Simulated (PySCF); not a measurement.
# The cost of calculations on C6H5F2NO

C6H5F2NO (SMILES FC(F)Oc1ccccn1) has 15 atoms, and is taken here as neutral and with spin multiplicity 1. An NMR calculation at the PBE0/pcSseg-1 level (195 basis functions) took 35 s in PySCF, on 1 thread of an Intel Xeon Platinum 8488C (Sapphire Rapids).

Neighbour distances include: C–F 1.35 Å, C–O 1.36 to 1.37 Å, C–N 1.32 to 1.33 Å, C–C 1.38 to 1.39 Å. NMR calculations, run with PySCF 2.14.0 (with in-house routines). Settings: pcSseg-1 (195 functions); density fitting. Each one ran with 1 thread of an Intel Xeon Platinum 8488C (Sapphire Rapids).
- OPBE: 39 s; mean C shielding 56.8 ppm, mean H shielding 23.79 ppm, HOMO–LUMO gap 4.44 eV
- PBE0 (also field gradients): 35 s; mean C shielding 49.0 ppm, mean H shielding 23.78 ppm, HOMO–LUMO gap 6.36 eV

No cost ratio is given, since the runs differ in settings.

Each time is the wall time of a single run on a host shared with other jobs, which makes it rough. Results belong to these settings; their convergence is not shown here.
